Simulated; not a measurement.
# C2H4Sn at 2 levels of theory: results, times and hardware

C2H4Sn (SMILES C[CH]=[Sn]) has 7 atoms, and is taken here as neutral and with spin multiplicity 3, which need not be its ground state. A run at the r²SCAN-D4/def2-SVP level (74 basis functions) finished in 2.5 s, on 1 thread of an Intel Xeon Platinum 8223CL (Skylake/Cascade Lake).

Neighbour distances: Sn–C 2.19 Å, C–C 1.48 Å, C–H 1.09 Å. Single points, computed with an electronic-structure code. Settings: unrestricted. Hardware for each run: 1 thread of an Intel Xeon Platinum 8223CL (Skylake/Cascade Lake).
- r²SCAN-D4 (def2-SVP, 74 functions; no search from other starts; core potential): 2.5 s; energy −292.79542 hartree
- HF (STO-3G, 41 functions): 2.8 s; energy −6040.32506 hartree

No ratio is drawn from the two times, since the runs differ in settings.

The r²SCAN-D4/def2-SVP run was launched with `dft run input.yaml --threads 1 --pin off --max-ram 2610MiB --events-out events.jsonl --progress --plain --runs-dir runs`.

Times are wall-clock times, each measured once on a shared host, where other jobs can slow it. The program was a development build of December 2026, and later builds may differ in speed. Unless noted, its times include a search for a lower state from other starts. The results hold for the settings shown, and need not be converged.
